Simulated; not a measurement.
# CH3BrClSi: results and run times by method

CH3BrClSi (SMILES Cl[CH+][SiH2]Br) has 7 atoms, and is taken here with a charge of +1 and with spin multiplicity 1. A run at the r²SCAN-D4/def2-SVP level (97 basis functions) needed 4.2 s, on 1 thread of an Intel Xeon Platinum 8259CL (Cascade Lake). Every run below took under ten seconds.

Neighbour distances include: Si–Br 2.34 Å, C–Cl 1.64 Å, Si–C 1.92 Å, Si–H 1.45 Å. Single points, computed with an electronic-structure code. Each one ran with 1 thread of an Intel Xeon Platinum 8259CL (Cascade Lake).

| Method | Basis | Energy (hartree) | HOMO–LUMO gap (eV) | Wall time | Notes |
| --- | --- | --- | --- | --- | --- |
| r²SCAN-D4 | def2-SVP (97 functions) | −3362.77696 | 3.32 | 4.2 s | no search from other starts |
| HF | STO-3G (44 functions) | −3323.74337 | – | 0.71 s |  |

No cost ratio is given, since the runs differ in settings.

The r²SCAN-D4/def2-SVP run was launched with `dft run input.yaml --threads 1 --pin off --max-ram 2610MiB --events-out events.jsonl --progress --plain --runs-dir runs`.

Times are wall-clock times, each measured once on a shared host, where other jobs can slow it. The program was a development build of December 2026, and later builds may differ in speed. Unless noted, its times include a search for a lower state from other starts. The results hold for the settings shown, and need not be converged.
